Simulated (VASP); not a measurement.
# BePd: results and run times by method

The system is a crystal of composition BePd. A run at the r²SCAN level (2 atoms, 13×13×13 k mesh) needed 35 s in VASP, with 1 MPI rank on an Intel Xeon 6975P-C (Granite Rapids). Every run below took under five minutes.

Starting cell: 2 atoms, space group F-43m, edges of 3.458 Å, angles of 60°, 14.62 Å³ per atom. Relaxations of cell and atoms, run with VASP 6.6.1. Settings: plane waves to 600 eV with PAW (Be, Pd); no spin polarisation.

| Method | k mesh | Relaxed volume (Å³/atom) | Gap (eV) | Wall time | Hardware |
| --- | --- | --- | --- | --- | --- |
| LDA | 16×16×16 | 14.50 | none | 60 s | 1 MPI rank, AMD EPYC (Zen 5) |
| PBE | 8×8×8 | 15.56 | none | 23 s | 1 MPI rank, AMD EPYC 7R13 (Zen 3) |

No cost ratio is given, since the runs differ in hardware and settings.

Another cell: 2 atoms, space group F-43m, edges of 3.152 Å, angles of 60°, 11.07 Å³ per atom. Single point with populations, run with VASP 6.6.1. Settings: plane waves to 520 eV with PAW (Be, Pd); a 13×13×13 k mesh; no spin polarisation. r²SCAN took 35 s with 1 MPI rank on an Intel Xeon 6975P-C (Granite Rapids). Result: no gap, pressure 57.1 GPa.

The time of r²SCAN includes a first step with PBE, which took 9.0 s. A busy host probably lengthened the run of r²SCAN.

Each step of the r²SCAN run was launched with `mpirun -np 1 vasp_std > vasp.out`.

Times are wall-clock times, each measured once on a host shared with other jobs, which makes it rough. Results belong to these settings; their convergence is not shown here.
